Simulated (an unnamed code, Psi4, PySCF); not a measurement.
# Timings for C2H6Hg: PBE, CCSD(T) and more

C2H6Hg has 9 atoms, and is taken here as neutral and with spin multiplicity 1. A run at the CCSD(T)/def2-TZVPP level (205 basis functions) took 2.6 min in the unnamed code, on 2 threads of an Intel Xeon Platinum 8375C (Ice Lake), building on an earlier run.

Neighbour distances: Hg–C 2.10 Å, C–H 1.09 Å. Single points, run with the unnamed code. Settings: no search from other starts; core potential; started from an earlier run. Hardware for each run: 2 threads of an Intel Xeon Platinum 8375C (Ice Lake).

| Method | Basis | Energy (hartree) | Correlation energy (hartree) | HOMO–LUMO gap (eV) | Wall time | Notes |
| --- | --- | --- | --- | --- | --- | --- |
| LDA | def2-TZVP (141 functions) | −232.33184 | – | 5.32 | 1.1 s |  |
| revPBE-D4 | def2-TZVP (141 functions) | −233.39789 | – | 5.26 | 1.6 s |  |
| B97M-V | def2-TZVP (141 functions) | −233.30980 | – | 5.48 | 7.5 s |  |
| r²SCAN-D4 | def2-TZVP (141 functions) | −233.34061 | – | 5.80 | 3.9 s | also forces |
| HF | def2-TZVP (141 functions) | −231.74743 | – | 11.26 | 1.1 s |  |
| HSE06-D4 | def2-TZVP (141 functions) | −233.21631 | – | 6.25 | 2.8 s |  |
| PBE0-D4 | def2-TZVP (141 functions) | −233.22253 | – | 6.97 | 2.4 s |  |
| ωB97M-V | def2-TZVP (141 functions) | −233.17846 | – | 10.12 | 7.5 s |  |
| PBE-QIDH | def2-TZVP (141 functions) | −233.02104 | – | – | 3.8 s | 2 frozen orbitals |
| MP2 | def2-TZVP (141 functions) | −232.57349 | −0.82606 | – | 2.5 s | 2 frozen orbitals |
| RPA@PBE | def2-TZVP (141 functions) | −232.90889 | −1.20012 | – | 5.5 s | 2 frozen orbitals |
| CCSD(T) | def2-TZVPP (205 functions) | −232.81283 | −1.06271 | – | 2.6 min | 2 frozen orbitals |

No ratio to LDA/def2-TZVP is drawn for the higher levels, because of different settings or a start from an earlier run.

Neighbour distances at the start: Hg–C 2.12 Å, C–H 1.11 Å. Geometry optimisations, computed with the unnamed code. Settings: core potential.

| Method | Basis | Energy (hartree) | Wall time | Hardware | Notes |
| --- | --- | --- | --- | --- | --- |
| PBE-D4 | def2-SVP (90 functions) | −233.14317 | 24 s | 4 threads, Arm Neoverse V2 |  |
| r²SCAN-D4 | def2-TZVPP (205 functions) | −233.34368 | 50 s | 4 threads, Intel Xeon at 2.5 GHz (Skylake/Cascade Lake) |  |
| B3LYP-D4 | def2-TZVPP (205 functions) | −233.39842 | 44 s | 4 threads, Intel Xeon at 2.5 GHz (Skylake/Cascade Lake) |  |
| B2PLYP | def2-TZVPP (205 functions) | −233.11308 | 46 s | 4 threads, Arm Neoverse V2 | 2 frozen orbitals |

No ratio to PBE-D4/def2-SVP is drawn for r²SCAN-D4/def2-TZVPP, B3LYP-D4/def2-TZVPP or B2PLYP/def2-TZVPP, since the runs differ in hardware or settings.

Neighbour distances: Hg–C 2.10 Å, C–H 1.09 Å. Single points, run with Psi4 1.11. Settings: def2-SVP (90 functions); core potential.

| Method | Energy (hartree) | Correlation energy (hartree) | HOMO–LUMO gap (eV) | Notes |
| --- | --- | --- | --- | --- |
| SVWN5 | −232.23836 | – | 5.52 |  |
| r²SCAN | −233.23539 | – | 6.05 |  |
| ωB97M-V | −233.07089 | – | 10.81 |  |
| B2PLYP | −232.89973 | – | – | 2 frozen orbitals; density fitting for correlation |
| MP2 | −232.33890 | −0.69128 | – | 2 frozen orbitals |
| MP3 | −232.32578 | −0.67816 | – | 2 frozen orbitals |
| CCSD(T) | −232.36055 | −0.71294 | – | 2 frozen orbitals |

MP2 gives 97 % of the correlation energy of CCSD(T).

Another geometry was used too. Neighbour distances: Hg–C 2.35 Å, C–H 1.09 Å. Single points, computed with PySCF 2.14.0. Settings: def2-SVP (90 functions); core potential.

| Method | Energy (hartree) | Correlation energy (hartree) | HOMO–LUMO gap (eV) | Notes |
| --- | --- | --- | --- | --- |
| PBE | −233.11975 | – | 4.53 |  |
| r²SCAN | −233.21512 | – | 4.89 |  |
| HF | −231.63077 | – | 11.29 | also forces |
| PBE0 | −233.09545 | – | 6.35 |  |
| B2PLYP | −232.88038 | – | – | 2 frozen orbitals |
| CCSD(T) | −232.34109 | −0.71031 | – | 2 frozen orbitals |

The CCSD(T)/def2-TZVPP run was launched with `dft run in.yaml --threads 2 --pin off --events-out ev --progress --plain --max-ram 4352MiB`.

Times are wall-clock times, each measured once on a shared host, where other jobs can slow it. The unnamed code was a development build of December 2026, and later builds may differ in speed. Unless noted, its times include a search for a lower state from other starts. The results hold for the settings shown, and need not be converged.
